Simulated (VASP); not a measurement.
PtSnSe2S2 at 2 levels of theory: results, times and hardware

The system is an interface cell of composition PtSnSe2S2. A run at the HSE06 level (6 atoms, 6×6×1 k mesh) finished in 28 min in VASP, with 4 MPI ranks on an Intel Xeon Platinum 8375C (Ice Lake).

Cell: 6 atoms, edges of 3.686, 3.686 and 23.780 Å, angles of 90°, 90° and 120°. Single points with forces and stress, run with VASP 6.6.1. Settings: plane waves to 400 eV with PAW (Pt, S, Se, Sn_d); no spin polarisation.

Method      k mesh   Gap (eV)  Largest force (eV/Å)  Wall time  Hardware
PBE-D3(BJ)  12×12×1  0.47      0.006                 2.7 min    1 MPI rank, Intel Xeon Platinum 8481C (Sapphire Rapids)
HSE06       6×6×1    1.12      0.575                 28 min     4 MPI ranks, Intel Xeon Platinum 8375C (Ice Lake)

No cost ratio is given, since the runs differ in hardware and settings. The time of HSE06 includes a first step with PBE, which took 23 s.

Each step of the HSE06 run was launched with:
    mpirun -np 4 vasp_std > vasp.out

Times are wall-clock times, each measured once on a shared host, where other jobs can slow it. Gaps lie between the cell's highest filled and lowest empty level on the k mesh. The results hold for the settings shown, and need not be converged.
